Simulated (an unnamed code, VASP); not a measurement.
# How long does r²SCAN take for SnO2?

The system is a crystal of composition SnO2. A relaxation of cell and atoms at the r²SCAN level (9 atoms, 6×6×4 k mesh) finished in 93 s in the unnamed code, on 2 threads of an Intel Xeon at 2.5 GHz (Skylake/Cascade Lake).

Starting cell: 9 atoms, space group P6_422, edges of 5.996, 5.996 and 6.568 Å, angles of 90°, 90° and 120°, 22.72 Å³ per atom. Relaxation of cell and atoms, computed with the unnamed code. Settings: plane waves to 500 eV with PAW; a 6×6×4 k mesh; no spin polarisation. r²SCAN took 93 s on 2 threads of an Intel Xeon at 2.5 GHz (Skylake/Cascade Lake). Result: relaxed volume 22.73 Å³/atom, gap 2.62 eV.

Starting cell: 9 atoms, space group P6_422, edges of 5.895, 5.895 and 6.573 Å, angles of 90°, 90° and 120°, 21.98 Å³ per atom. Relaxation of cell and atoms, run with VASP 6.6.1. Settings: plane waves to 600 eV with PAW (O, Sn_d); a 6×6×4 k mesh; no spin polarisation. LDA result: relaxed volume 22.12 Å³/atom, gap 2.00 eV.

The r²SCAN run was launched with `dft run input.yaml --threads 2 --pin off --max-ram 5120MiB --backend cpu --events-out ev --progress --plain --runs-dir out`.

Times are wall-clock times, each measured once on a shared host, where other jobs can slow it. The unnamed code was a development build of December 2026, and later builds may differ in speed. Gaps are read on the k mesh, which can miss the band edges. The results hold for the settings shown, and need not be converged.
